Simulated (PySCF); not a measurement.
C4H11FSi: results and run times by method

C4H11FSi (SMILES C[Si](C)(C)CF) has 17 atoms, and is taken here as neutral and with spin multiplicity 1. An NMR calculation at the B3LYP/pcSseg-1 level (164 basis functions) took 16 s in PySCF, on 1 thread of an Arm Neoverse V2.

Neighbour distances: Si–C 1.88 to 1.91 Å, C–F 1.39 Å, C–H 1.10 to 1.11 Å. NMR calculations, computed with PySCF 2.14.0 (with in-house routines). Settings: pcSseg-1 (164 functions); density fitting. Each one ran with 1 thread of an Arm Neoverse V2.

Method    Mean C shielding (ppm)  Mean H shielding (ppm)  HOMO–LUMO gap (eV)  Wall time
B97-D     161.8                   30.56                   6.94                24 s
KT2       166.3                   30.33                   6.79                23 s
B3LYP     162.0                   30.55                   8.49                16 s
PBE0      167.5                   30.43                   9.05                16 s
mPW1PW91  166.6                   30.48                   9.12                16 s

With matching settings and hardware, PBE0 took about 0.67 times as long as B97-D. A ratio under one can come from fewer iterations or a quieter host.

Times are wall-clock times, each measured once on a shared host, where other jobs can slow it. The results hold for the settings shown, and need not be converged.
